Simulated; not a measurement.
The cost of calculations on C5H12O

C5H12O has 18 atoms, and is taken here with a charge of +1 and with spin multiplicity 2. A run at the CCSD(T)/def2-TZVPP level (354 basis functions) finished in 82 s, on one NVIDIA H100 GPU and 2 threads of an AMD EPYC 7R13 (Zen 3). Every run below took under five minutes.

Neighbour distances: C–O 1.42 Å, C–C 1.52 Å, O–H 0.96 Å, C–H 1.09 to 1.10 Å. Single points, run with an electronic-structure code. Settings: unrestricted. Each run used one NVIDIA H100 GPU and 2 threads of an AMD EPYC 7R13 (Zen 3).

Method     Basis                       Energy (hartree)  Correlation energy (hartree)  Wall time  Notes
PBE-D4     def2-TZVPP (354 functions)  −272.38609        –                             11 s
r²SCAN-D4  def2-TZVPP (354 functions)  −272.57449        –                             9.5 s
B3LYP-D4   def2-TZVPP (354 functions)  −272.75432        –                             6.0 s
PBE0-D4    def2-TZVPP (354 functions)  −272.40910        –                             6.0 s
ωB97M-V    def2-TZVPP (354 functions)  −272.57629        –                             11 s
B2PLYP     def2-TZVPP (354 functions)  −272.47259        –                             5.5 s      6 frozen orbitals
MP2        def2-QZVPP (702 functions)  −272.11067        −1.13803                      12 s       6 frozen orbitals
CCSD(T)    def2-TZVPP (354 functions)  −272.14777        −1.18795                      82 s       6 frozen orbitals

No ratio to PBE-D4/def2-TZVPP is drawn for the higher levels, because of different settings or searches for a lower state.

The CCSD(T)/def2-TZVPP run was launched with:
    dft run in.yaml --threads 2 --pin off --events-out ev --progress --plain --max-ram 22528MiB --backend cuda --devices 0, --max-vram 18GiB

Each time is the wall time of a single run on a host shared with other jobs, which makes it rough. Other jobs may have used the GPU too. The program was a development build of December 2026, and later builds may differ in speed. Unless noted, its times include a search for a lower state from other starts. Results belong to these settings; their convergence is not shown here.
